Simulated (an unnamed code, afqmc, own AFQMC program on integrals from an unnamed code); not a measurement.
# Timings for AlNH2: PBE, CCSDTQ and more

AlNH2 has 4 atoms, and is taken here as neutral and with spin multiplicity 1. A run at the CCSDTQ/cc-pVDZ level (42 basis functions) took 24 s in the unnamed code, on one NVIDIA H100 GPU and 2 threads of an AMD EPYC 7R13 (Zen 3).

Neighbour distances: Al–N 1.77 Å, Al–H 1.61 Å, N–H 1.01 Å. Single points, run with the unnamed code.

| Method | Basis | Energy (hartree) | Correlation energy (hartree) | Wall time | Hardware | Notes |
| --- | --- | --- | --- | --- | --- | --- |
| PBE | cc-pVDZ (42 functions) | −298.08355 | – | 2.6 s | 1 thread, AMD EPYC 7R13 (Zen 3) | unrestricted |
| r²SCAN | cc-pVDZ (42 functions) | −298.23153 | – | 4.6 s | 1 thread, AMD EPYC 7R13 (Zen 3) | unrestricted |
| HF | cc-pVDZ (42 functions) | −297.46733 | – | 0.84 s | 1 thread, AMD EPYC 7R13 (Zen 3) | unrestricted |
| B3LYP | cc-pVDZ (42 functions) | −298.30837 | – | 2.8 s | 1 thread, AMD EPYC 7R13 (Zen 3) | unrestricted |
| PBE0 | cc-pVDZ (42 functions) | −298.10419 | – | 2.6 s | 1 thread, AMD EPYC 7R13 (Zen 3) | unrestricted |
| ωB97M-V | cc-pVDZ (42 functions) | −298.23909 | – | 10 s | 1 thread, AMD EPYC 7R13 (Zen 3) | unrestricted |
| B2PLYP | cc-pVDZ (42 functions) | −298.10568 | – | 3.7 s | 1 thread, AMD EPYC 7R13 (Zen 3) | 6 frozen orbitals; unrestricted |
| RPA@PBE | cc-pVDZ (42 functions) | −297.80654 | −0.39891 | 4.2 s | 1 thread, AMD EPYC 7R13 (Zen 3) | 6 frozen orbitals; unrestricted |
| CCSD(T) | cc-pVDZ (42 functions) | −297.69015 | −0.22282 | 4.3 s | 1 thread, AMD EPYC 7R13 (Zen 3) | 6 frozen orbitals; unrestricted |
| CCSD(T) | cc-pVTZ (92 functions) | −297.77135 | −0.27194 | 7.5 s | 1 × NVIDIA H100 + 2 threads, AMD EPYC 7R13 (Zen 3) | 6 frozen orbitals; unrestricted |
| CCSDT(Q) | cc-pVDZ (42 functions) | −297.70020 | −0.30813 | 4.4 s | 1 thread, AMD EPYC 7R13 (Zen 3) | 6 frozen orbitals |
| CCSDTQ | cc-pVDZ (42 functions) | −297.69866 | −0.30659 | 24 s | 1 × NVIDIA H100 + 2 threads, AMD EPYC 7R13 (Zen 3) | 6 frozen orbitals |
| full CI | 6-31G (26 functions) | −297.56861 | – | 28 s | 1 × NVIDIA H100 + 2 threads, AMD EPYC 7R13 (Zen 3) | 6 frozen orbitals |

No ratio to PBE/cc-pVDZ is drawn for the higher levels, because of different hardware or settings or searches for a lower state. ⟨S²⟩ of the unrestricted determinant reaches 0.99, against 0.00 for a pure spin state. The T1 diagnostic reaches 0.063, so coupled cluster is less dependable here than usual.

The geometry is the same as above. Single point, computed with afqmc (an in-house AFQMC program). Settings: cc-pVDZ (42 functions); unrestricted; 10 correlated electrons; integrals made beforehand. AFQMC/CISD (phaseless, with the CISD trial state; statistical error 0.19 millihartree) result: energy −297.69759 hartree.

Another geometry was used too. Neighbour distances: Al–N 1.61 Å, N–H 1.00 Å. No bond of normal length joins AlNH and H, which come within 2.17 Å. The geometry need not be a minimum. Single points, run with the unnamed code. Hardware for each run: 1 thread of an Arm Neoverse V1.

| Method | Basis | Energy (hartree) | Correlation energy (hartree) | Wall time | Notes |
| --- | --- | --- | --- | --- | --- |
| PBE | cc-pVDZ (42 functions) | −298.07096 | – | 2.4 s | unrestricted |
| MP2 | 6-31G (26 functions) | −297.53246 | −0.18077 | 0.15 s | no frozen orbitals |
| MRCISD+Q(2,2) | cc-pVDZ (42 functions) | −297.67530 | – | 1.4 s | frozen core |

No ratio to PBE/cc-pVDZ is drawn for MP2/6-31G or MRCISD+Q(2,2)/cc-pVDZ, since the runs differ in settings.

The CCSDTQ/cc-pVDZ run was launched with `dft run in.yaml --threads 2 --pin off --events-out ev --progress --plain --max-ram 24576MiB --backend cuda --devices 0, --max-vram 18GiB`.

Times are wall-clock times, each measured once on a host shared with other jobs, which makes it rough. Other jobs may have used the GPU too. The unnamed code was a development build of December 2026, and later builds may differ in speed. Unless noted, its times include a search for a lower state from other starts. The results hold for the settings shown, and need not be converged.
